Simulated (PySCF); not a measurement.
# What revPBE and TPSS cost for C3EuN3

C3EuN3 has 7 atoms, and is taken here with a charge of −1 and with spin multiplicity 1. A run at the TPSS level (115 basis functions) finished in 13 s in PySCF, on 2 threads of an Arm Neoverse N1, building on an earlier run. Every run below took under a minute.

Neighbour distances: Eu–C 2.63 Å, C–N 1.17 Å. Single points with forces, run with PySCF 2.14.0. Settings: Eu lcecp-0-SVP with ECP53, C def2-SVP, N def2-SVP (115 functions); density fitting; 7 f electrons in the core, outside the multiplicity; started from an earlier run. Each one ran with 2 threads of an Arm Neoverse N1.
- revPBE: 10 s; energy −307.79681 hartree, HOMO–LUMO gap 4.38 eV
- TPSS: 13 s; energy −307.88474 hartree, HOMO–LUMO gap 4.71 eV

No cost ratio is given, because of a start from an earlier run.

The TPSS run was launched with `OMP_NUM_THREADS=2 python run.py`.

Each time is the wall time of a single run on a host shared with other jobs, which makes it rough. Results belong to these settings; their convergence is not shown here.
